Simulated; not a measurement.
# NaNH2SO at 3 levels of theory: results, times and hardware

NaNH2SO has 6 atoms, and is taken here as neutral and with spin multiplicity 1. A run at the CCSD(T)/def2-TZVPP level (164 basis functions) finished in 46 s, on 2 threads of an Arm Neoverse V1. Every run below took under a minute.

Neighbour distances include: Na–S 2.62 Å, S–O 1.85 Å, N–S 1.63 Å, Na–O 2.25 Å. Single points, computed with an electronic-structure code. Each one ran with 2 threads of an Arm Neoverse V1.

| Method | Basis | Energy (hartree) | Correlation energy (hartree) | HOMO–LUMO gap (eV) | Dipole (D) | Wall time | Notes |
| --- | --- | --- | --- | --- | --- | --- | --- |
| PBE0 | def2-TZVPD (176 functions) | −691.35167 | – | 3.98 | 5.76 | 4.5 s | also forces |
| CCSD(T) | def2-TZVPP (164 functions) | −690.77796 | −0.87299 | – | – | 46 s | 8 frozen orbitals |

No ratio is drawn from the two times, since the runs differ in settings.

Another geometry was used too. Neighbour distances include: Na–S 2.51 Å, S–O 1.86 Å, N–S 1.59 Å, Na–O 2.05 Å. Single point, computed with an electronic-structure code. Settings: def2-SVP (71 functions); no search from other starts. r²SCAN-D4 took 1.2 s on 2 threads of an Arm Neoverse V1. Result: energy −691.23931 hartree.

The CCSD(T)/def2-TZVPP run was launched with `dft run input.yaml --threads 2 --pin off --max-ram 4350MiB --events-out events.jsonl --progress --plain --runs-dir runs`.

Each time is the wall time of a single run on a shared host, where other jobs can slow it. The times of the program are those of a development build of December 2026. Unless noted, its times include a search for a lower state from other starts. The results hold for the settings shown, and need not be converged.
